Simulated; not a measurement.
Hf32CoO64 at 2 levels of theory: results, times and hardware

The system is a supercell of composition Hf32CoO64. A run at the r²SCAN level (97 atoms, 1×1×1 k mesh) took 11 s, on one NVIDIA H100 GPU and 4 threads of an AMD EPYC 7R13 (Zen 3).

Cell: 97 atoms, edges of 10.323, 10.425 and 10.705 Å, angles of 90°, 99.7° and 90°, 11.71 Å³ per atom. Single points with forces, computed with an electronic-structure code. Settings: a 1×1×1 k mesh; spin-polarised; total moment held. Each run used one NVIDIA H100 GPU and 4 threads of an AMD EPYC 7R13 (Zen 3).

Method  Basis                         Gap (eV)  Largest force (eV/Å)  Net moment (μB)  Wall time  Notes
PBE     PAW (an earlier set), 420 eV  1.14      0.020                 1.00             6.0 s      started from an earlier run
r²SCAN  PAW (an earlier set), 500 eV  1.37      –                     1.00             11 s

No cost ratio is given, since the runs differ in settings.

Each time is the wall time of a single run on a shared host, where other jobs can slow it. Other jobs may have used the GPU too. The program was a development build of December 2026, and later builds may differ in speed. With spin, its times can include a search for a lower state. Gaps lie between the cell's highest filled and lowest empty level on the k mesh. Some runs may not have reached the lowest state. The results hold for the settings shown, and need not be converged.
